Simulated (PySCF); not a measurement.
# What M06-2X and ωB97X-D cost for C7H7FN2

C7H7FN2 (SMILES N#Cc1cccn1CCF) has 17 atoms, and is taken here as neutral and with spin multiplicity 1. An NMR calculation at the ωB97X-D/cc-pVDZ level (175 basis functions) took 28 s in PySCF, on 1 thread of an Intel Xeon Platinum 8581C (Emerald Rapids). Every run below took under a minute.

Neighbour distances: C–F 1.37 Å, C–N 1.15 to 1.45 Å, C–C 1.38 to 1.52 Å, C–H 1.08 to 1.10 Å. NMR calculation, run with PySCF 2.14.0 (with in-house routines). Settings: cc-pVDZ (175 functions); density fitting. ωB97X-D took 28 s on 1 thread of an Intel Xeon Platinum 8581C (Emerald Rapids). Result: mean C shielding 98.0 ppm, mean H shielding 26.44 ppm, HOMO–LUMO gap 9.54 eV.

The geometry is the same as above. Single point, run with PySCF 2.14.0 (with in-house routines). Settings: pcseg-1 (175 functions); density fitting. M06-2X took 16 s on 1 thread of an Intel Xeon Platinum 8581C (Emerald Rapids). Result: energy −479.99689 hartree, HOMO–LUMO gap 7.99 eV, dipole 2.90 D.

Each time is the wall time of a single run on a shared host, where other jobs can slow it. The results hold for the settings shown, and need not be converged.
